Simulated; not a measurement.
What PBE and CCSD(T) cost for C2H6GeO

C2H6GeO (SMILES O=C[CH2][GeH3]) has 10 atoms, and is taken here as neutral and with spin multiplicity 1. A run at the CCSD(T)/def2-TZVPP level (225 basis functions) took 1.7 min, on 4 threads of an Arm Neoverse V2. Every run below took under five minutes.

Neighbour distances include: Ge–C 1.98 Å, C–O 1.20 Å, C–C 1.48 Å, Ge–H 1.53 to 1.54 Å. Single points, computed with an electronic-structure code. Each run used 4 threads of an Arm Neoverse V2.

Method     Basis                       Energy (hartree)  Correlation energy (hartree)  HOMO–LUMO gap (eV)  Dipole (D)  Wall time  Notes
PBE-D4     def2-TZVPP (225 functions)  −2231.59262       –                             3.88                2.74        1.8 s      also forces
r²SCAN-D4  def2-TZVPP (225 functions)  −2231.99827       –                             4.42                2.86        3.4 s      also forces
PBE0-D4    def2-TZVPP (225 functions)  −2231.65594       –                             6.59                –           2.1 s
ωB97M-V    def2-TZVPP (225 functions)  −2231.90535       –                             11.18               2.88        8.5 s      also forces
ωB97X-V    def2-TZVPP (225 functions)  −2231.85413       –                             11.36               –           6.0 s
B2PLYP     def2-TZVPP (225 functions)  −2231.60023       –                             –                   –           3.8 s      12 frozen orbitals
MP2        def2-QZVPP (440 functions)  −2230.68344       −1.12897                      –                   –           17 s       12 frozen orbitals
CCSD(T)    def2-TZVPP (225 functions)  −2230.39293       −0.88774                      –                   –           1.7 min    12 frozen orbitals

On like hardware and at like settings, r²SCAN-D4/def2-TZVPP took about 1.9 times as long as PBE-D4/def2-TZVPP, and ωB97M-V/def2-TZVPP about 4.7 times. No ratio to PBE-D4/def2-TZVPP is drawn for the other higher levels, since the runs differ in settings.

The CCSD(T)/def2-TZVPP run was launched with:
    dft run in.yaml --threads 4 --pin off --events-out ev --progress --plain --max-ram 10444MiB

Times are wall-clock times, each measured once on a shared host, where other jobs can slow it. The program was a development build of December 2026, and later builds may differ in speed. Unless noted, its times include a search for a lower state from other starts. The results hold for the settings shown, and need not be converged.
